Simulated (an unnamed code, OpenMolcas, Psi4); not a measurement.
# CH3Te: results and run times by method

CH3Te has 5 atoms, and is taken here with a charge of −1 and with spin multiplicity 1. A run at the full CI/STO-3G level (35 basis functions) took 11 s in the unnamed code, on 1 thread of an Intel Xeon Platinum 8259CL (Cascade Lake).

Neighbour distances: C–Te 2.14 Å, C–H 1.09 Å. Single points, computed with the unnamed code.

| Method | Basis | Energy (hartree) | Correlation energy (hartree) | HOMO–LUMO gap (eV) | Wall time | Hardware | Notes |
| --- | --- | --- | --- | --- | --- | --- | --- |
| PBE | def2-SVPD (79 functions) | −307.87055 | – | 2.31 | 4.2 s | 1 thread, Arm Neoverse V2 | core potential |
| SVWN5 | def2-SVPD (79 functions) | −307.16901 | – | 2.38 | 2.9 s | 1 thread, Arm Neoverse V2 | core potential |
| r²SCAN | def2-SVPD (79 functions) | −308.01419 | – | 2.95 | 8.1 s | 1 thread, Arm Neoverse V2 | core potential |
| HF | def2-SVPD (79 functions) | −306.60319 | – | 6.93 | 1.9 s | 1 thread, Arm Neoverse V2 | core potential |
| B3LYP | def2-SVPD (79 functions) | −308.03314 | – | 3.32 | 5.4 s | 1 thread, Arm Neoverse V2 | core potential |
| HSE06 | def2-SVPD (79 functions) | −307.89411 | – | 3.01 | 5.7 s | 1 thread, Arm Neoverse V2 | core potential |
| PBE0 | def2-SVPD (79 functions) | −307.89857 | – | 3.68 | 5.4 s | 1 thread, Arm Neoverse V2 | core potential |
| PBE-QIDH | def2-SVPD (79 functions) | −307.60020 | – | – | 7.2 s | 1 thread, Arm Neoverse V2 | 5 frozen orbitals; core potential |
| MP2 | def2-SVPD (79 functions) | −306.89393 | −0.29074 | – | 2.3 s | 1 thread, Arm Neoverse V2 | 5 frozen orbitals; core potential |
| RPA@PBE | def2-SVPD (79 functions) | −307.06825 | −0.48264 | – | 7.2 s | 1 thread, Arm Neoverse V2 | 5 frozen orbitals; core potential |
| CCSD(T) | def2-SVPD (79 functions) | −306.93021 | −0.32702 | – | 13 s | 1 thread, Arm Neoverse V2 | 5 frozen orbitals; core potential |
| CCSDT | STO-3G (35 functions) | −6586.25443 | −0.08678 | – | 1.0 s | 1 thread, Intel Xeon Platinum 8259CL (Cascade Lake) | 19 frozen orbitals |
| CCSDT(Q) | STO-3G (35 functions) | −6586.25452 | −0.08688 | – | 1.2 s | 1 thread, Intel Xeon Platinum 8259CL (Cascade Lake) | 19 frozen orbitals |
| CCSDTQ | STO-3G (35 functions) | −6586.25453 | −0.08689 | – | 23 s | 1 thread, Intel Xeon Platinum 8259CL (Cascade Lake) | 19 frozen orbitals |
| full CI | STO-3G (35 functions) | −6586.25454 | – | – | 11 s | 1 thread, Intel Xeon Platinum 8259CL (Cascade Lake) | 19 frozen orbitals |

On like hardware and at like settings, PBE-QIDH/def2-SVPD took about 1.7 times as long as PBE/def2-SVPD, MP2/def2-SVPD about 0.54 times and RPA@PBE/def2-SVPD about 1.7 times. A ratio under one can come from fewer iterations or a quieter host. No ratio to PBE/def2-SVPD is drawn for some of the others, since the runs differ in hardware or settings. The highest filled level lies above zero in at least one run, where the extra charge is then held only by the finite basis. MP2/def2-SVPD gives 89 % of the correlation energy of CCSD(T)/def2-SVPD.

The geometry is the same as above. Single points, run with Psi4 1.11. Settings: def2-SVPD (79 functions); core potential.

| Method | Energy (hartree) | Correlation energy (hartree) | HOMO–LUMO gap (eV) | Notes |
| --- | --- | --- | --- | --- |
| HF | −306.60319 | – | 6.93 |  |
| ωB97M-V | −307.87933 | – | 6.25 |  |
| B2PLYP | −307.61051 | – | – | 5 frozen orbitals; density fitting for correlation |
| MP2 | −306.89393 | −0.29074 | – | 5 frozen orbitals |
| CCSD | −306.91924 | −0.31605 | – | 5 frozen orbitals |

MP2 gives 92 % of the correlation energy of CCSD.

The geometry is the same as above. Single points, run with OpenMolcas 26.06. Settings: def2-SVPD (79 functions); core potential. Each one ran with 1 thread of an Intel Xeon Platinum 8259CL (Cascade Lake).

| Method | Energy (hartree) | Correlation energy (hartree) | HOMO–LUMO gap (eV) | Notes |
| --- | --- | --- | --- | --- |
| PBE | −307.87055 | – | 2.31 |  |
| r²SCAN | −308.01425 | – | 2.95 |  |
| HF | −306.60319 | – | 6.93 |  |
| B3LYP | −308.03314 | – | 3.32 |  |
| B2PLYP | −307.61052 | – | – | 5 frozen orbitals |
| MP2 | −306.89393 | −0.29074 | – | 5 frozen orbitals |
| CCSD(T) | −306.93021 | −0.32702 | – | 5 frozen orbitals |

The highest filled level lies above zero in at least one run, where the extra charge is then held only by the finite basis. MP2 gives 89 % of the correlation energy of CCSD(T).

The full CI/STO-3G run was launched with `dft run in.yaml --threads 1 --pin off --max-ram 2610MiB --events-out events.jsonl --progress --plain --runs-dir runs`.

Each time is the wall time of a single run on a host shared with other jobs, which makes it rough. The unnamed code was a development build of December 2026, and later builds may differ in speed. Unless noted, its times include a search for a lower state from other starts. The results hold for the settings shown, and need not be converged.
